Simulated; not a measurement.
The cost of calculations on C6H3BrS

C6H3BrS (SMILES C#Cc1ccsc1Br) has 11 atoms, and is taken here as neutral and with spin multiplicity 1. A run at the CCSD(T)/def2-SVP level (149 basis functions) needed 34 s, on 4 threads of an Arm Neoverse V2.

Neighbour distances: C–Br 1.87 Å, C–S 1.74 Å, C–C 1.23 to 1.44 Å, C–H 1.08 to 1.10 Å. Single points, run with an electronic-structure code. Each one ran with 4 threads of an Arm Neoverse V2.

Method   Basis                       Energy (hartree)  Correlation energy (hartree)  Wall time  Notes
MP2      def2-TZVPP (318 functions)  −3200.27940       −1.38233                      11 s       20 frozen orbitals
CCSD(T)  def2-SVP (149 functions)    −3199.40225       −1.21590                      34 s       20 frozen orbitals

No ratio is drawn from the two times, since the runs differ in settings.

Another geometry was used too. Neighbour distances: C–Br 1.88 Å, C–S 1.72 to 1.73 Å, C–C 1.20 to 1.42 Å, C–H 1.05 to 1.07 Å. Single point, run with an electronic-structure code. Settings: def2-SVP (149 functions); no search from other starts. r²SCAN-D4 took 2.1 s on 4 threads of an Arm Neoverse V2. Result: energy −3201.93178 hartree.

The CCSD(T)/def2-SVP run was launched with:
    dft run input.yaml --threads 4 --pin off --max-ram 7830MiB --events-out events.jsonl --progress --plain --runs-dir runs

Each time is the wall time of a single run on a shared host, where other jobs can slow it. The times of the program are those of a development build of December 2026. Unless noted, its times include a search for a lower state from other starts. The results hold for the settings shown, and need not be converged.
